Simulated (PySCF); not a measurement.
# C6H11N at 2 levels of theory: results, times and hardware

C6H11N (SMILES C1CC2CCC1N2) has 18 atoms, and is taken here as neutral and with spin multiplicity 1. An NMR calculation at the PBE0/pcSseg-1 level (174 basis functions) finished in 28 s in PySCF, on 1 thread of an Arm Neoverse V1. Every run below took under a minute.

Neighbour distances: C–N 1.46 Å, C–C 1.53 to 1.54 Å, N–H 1.02 Å, C–H 1.09 Å. NMR calculations, run with PySCF 2.14.0 (with in-house routines). Settings: pcSseg-1 (174 functions); density fitting. Each one ran with 1 thread of an Arm Neoverse V1.

| Method | Mean C shielding (ppm) | Mean H shielding (ppm) | HOMO–LUMO gap (eV) | Wall time | Notes |
| --- | --- | --- | --- | --- | --- |
| KT2 | 143.1 | 29.89 | 5.63 | 34 s |  |
| PBE0 | 144.9 | 30.05 | 7.84 | 28 s | also field gradients and fields on a grid |

No cost ratio is given, since the runs differ in settings.

Each time is the wall time of a single run on a host shared with other jobs, which makes it rough. Results belong to these settings; their convergence is not shown here.
